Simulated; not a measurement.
# The cost of calculations on NaP2HF2

NaP2HF2 has 6 atoms, and is taken here as neutral and with spin multiplicity 1. A run at the CCSD(T)/def2-SVP level (84 basis functions) finished in 8.4 s, on 1 thread of an Arm Neoverse V1. Every run below took under a minute.

Neighbour distances include: P–P 2.13 Å, Na–P 2.75 to 3.05 Å, P–F 1.64 to 1.77 Å, Na–F 2.12 Å. Single points, run with an electronic-structure code. Each one ran with 1 thread of an Arm Neoverse V1.
- PBE0 (def2-TZVPD, 210 functions; also forces): 18 s; energy −1044.95166 hartree, HOMO–LUMO gap 4.43 eV, dipole 6.92 D
- MP2 (def2-TZVPP, 192 functions; 13 frozen orbitals): 9.0 s; energy −1043.96575 hartree, correlation energy −0.97750 hartree
- CCSD(T) (def2-SVP, 84 functions; 13 frozen orbitals): 8.4 s; energy −1043.08567 hartree, correlation energy −0.65644 hartree

No ratio to PBE0/def2-TZVPD is drawn for MP2/def2-TZVPP or CCSD(T)/def2-SVP, since the runs differ in settings.

Another geometry was used too. Neighbour distances include: P–P 2.08 Å, Na–P 2.67 to 2.79 Å, P–F 1.62 to 1.80 Å, Na–F 1.98 Å. Single point, run with an electronic-structure code. Settings: def2-SVP (84 functions); no search from other starts. r²SCAN-D4 took 3.0 s on 1 thread of an Arm Neoverse V1. Result: energy −1044.77208 hartree.

The CCSD(T)/def2-SVP run was launched with `dft run input.yaml --threads 1 --pin off --max-ram 2610MiB --events-out events.jsonl --progress --plain --runs-dir runs`.

Times are wall-clock times, each measured once on a host shared with other jobs, which makes it rough. The times of the program are those of a development build of December 2026. Unless noted, its times include a search for a lower state from other starts. Results belong to these settings; their convergence is not shown here.
